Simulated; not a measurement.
# The cost of calculations on CH4BGaO

CH4BGaO has 8 atoms, and is taken here as neutral and with spin multiplicity 1. A run at the r²SCAN-D4/def2-SVP level (94 basis functions) needed 1.5 s, on 2 threads of an Arm Neoverse V1. Every run below took under ten seconds.

Neighbour distances: Ga–C 2.16 Å, B–O 1.19 Å, C–H 1.10 Å, B–H 1.14 Å. No bond of normal length joins CH3Ga and BHO, which come within 2.42 Å. Single points, run with an electronic-structure code. Hardware for each run: 2 threads of an Arm Neoverse V1.
- r²SCAN-D4 (def2-SVP, 94 functions; no search from other starts): 1.5 s; energy −2065.00606 hartree
- HF (STO-3G, 37 functions): 0.74 s; energy −2038.79471 hartree

No ratio is drawn from the two times, since the runs differ in settings.

The r²SCAN-D4/def2-SVP run was launched with `dft run input.yaml --threads 2 --pin off --max-ram 4350MiB --events-out events.jsonl --progress --plain --runs-dir runs`.

Times are wall-clock times, each measured once on a shared host, where other jobs can slow it. The times of the program are those of a development build of December 2026. Unless noted, its times include a search for a lower state from other starts. The results hold for the settings shown, and need not be converged.
